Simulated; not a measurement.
# Mo2H4O8: results and run times by method

Mo2H4O8 has 14 atoms, and is taken here as neutral and with spin multiplicity 1. A run at the MP2/def2-TZVP level (352 basis functions) needed 13 s, on 4 threads of an Intel Xeon 6975P-C (Granite Rapids), building on an earlier run. Every run below took under a minute.

Neighbour distances include: Mo–Mo 3.59 Å, Mo–O 1.65 to 2.37 Å, O–O 1.42 to 1.46 Å, Mo–H 1.65 to 1.67 Å. Single points, computed with an electronic-structure code. Settings: def2-TZVP (352 functions); no search from other starts; core potential; started from an earlier run. Hardware for each run: 4 threads of an Intel Xeon 6975P-C (Granite Rapids).

| Method | Energy (hartree) | Correlation energy (hartree) | HOMO–LUMO gap (eV) | Dipole (D) | Wall time | Notes |
| --- | --- | --- | --- | --- | --- | --- |
| PBE-D4 | −740.34120 | – | 1.91 | 5.39 | 6.5 s | also forces |
| r²SCAN-D4 | −740.64287 | – | 2.22 | – | 8.0 s |  |
| HSE06-D4 | −740.11495 | – | 3.49 | – | 11 s |  |
| PBE0-D4 | −740.14129 | – | 4.27 | – | 10 s |  |
| ωB97X-V | −740.48208 | – | 8.93 | – | 21 s |  |
| MP2 | −739.23524 | −3.00631 | – | – | 13 s | 8 frozen orbitals |

No ratio to PBE-D4 is drawn for the higher levels, since the runs differ in settings.

The MP2 run was launched with `dft run in.yaml --threads 4 --pin off --events-out ev --progress --plain --max-ram 4787MiB`.

Times are wall-clock times, each measured once on a host shared with other jobs, which makes it rough. The program was a development build of December 2026, and later builds may differ in speed. Results belong to these settings; their convergence is not shown here.
